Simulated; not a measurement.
# What PBE and CCSD(T) cost for C2H6BN

C2H6BN (SMILES B=CCN) has 10 atoms, and is taken here as neutral and with spin multiplicity 1. A run at the CCSD(T)/def2-TZVPP level (208 basis functions) took 72 s, on 2 threads of an Arm Neoverse V1.

Neighbour distances include: C–N 1.45 Å, C–C 1.50 Å, B–C 1.38 Å, N–H 1.01 Å. Single points, run with an electronic-structure code. Settings: def2-TZVPP (208 functions). Each one ran with 2 threads of an Arm Neoverse V1.

| Method | Energy (hartree) | Correlation energy (hartree) | HOMO–LUMO gap (eV) | Wall time | Notes |
| --- | --- | --- | --- | --- | --- |
| PBE-D4 | −159.18562 | – | – | 2.3 s |  |
| r²SCAN-D4 | −159.30171 | – | – | 4.4 s |  |
| B3LYP-D4 | −159.42435 | – | – | 2.8 s |  |
| PBE0-D4 | −159.20582 | – | 4.88 | 2.8 s |  |
| ωB97M-V | −159.32295 | – | – | 9.0 s |  |
| CCSD(T) | −159.04824 | −0.70639 | – | 72 s | 4 frozen orbitals |

At the same numerical settings on the same kind of machine, r²SCAN-D4 took about 2.0 times as long as PBE-D4, ωB97M-V about 4.0 times and CCSD(T) about 32 times.

The CCSD(T) run was launched with `dft run in.yaml --threads 2 --pin off --events-out ev --progress --plain --max-ram 4352MiB`.

Each time is the wall time of a single run on a host shared with other jobs, which makes it rough. The times of the program are those of a development build of December 2026. Unless noted, its times include a search for a lower state from other starts. Results belong to these settings; their convergence is not shown here.
